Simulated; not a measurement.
# How long does HSE06 take for B64N65?

The system is a supercell of composition B64N65 with a charge of +1 per cell. A run at the HSE06 level (129 atoms, 1×1×1 shifted k mesh) finished in 8.0 min, on 7 threads of an Arm Neoverse V2. Every run below took under ten minutes.

Starting cell: 129 atoms, edges of 10.199 Å, angles of 60°, 5.81 Å³ per atom. Relaxation of the atoms, computed with an electronic-structure code. Further output: populations. Settings: plane waves to 420 eV with PAW; a 1×1×1 shifted k mesh; no spin polarisation; symmetry off. PBEsol took 2.9 min on 7 threads of an Arm Neoverse V2. Result: gap 0.81 eV.

Cell: 129 atoms, edges of 10.199 Å, angles of 60°, 5.81 Å³ per atom. Its atoms' positions may differ from those above. Single point with forces, populations and analysis of states, computed with an electronic-structure code. Settings: plane waves to 420 eV with PAW; a 1×1×1 shifted k mesh; no spin polarisation; symmetry off. HSE06 took 8.0 min on 7 threads of an Arm Neoverse V2. Result: gap 2.12 eV, largest force 1.533 eV/Å.

The forces show that the atoms are well away from equilibrium.

The HSE06 run was launched with `dft run in.yaml --threads 7 --pin off --max-ram 26600MiB --runs-dir r --events-out ev --progress --plain`.

Times are wall-clock times, each measured once on a host shared with other jobs, which makes it rough. The times of the program are those of a development build of December 2026. Gaps lie between the cell's highest filled and lowest empty level on the k mesh. The 1×1×1 mesh is coarse, and a denser one would cost more. The results hold for the settings shown, and need not be converged.
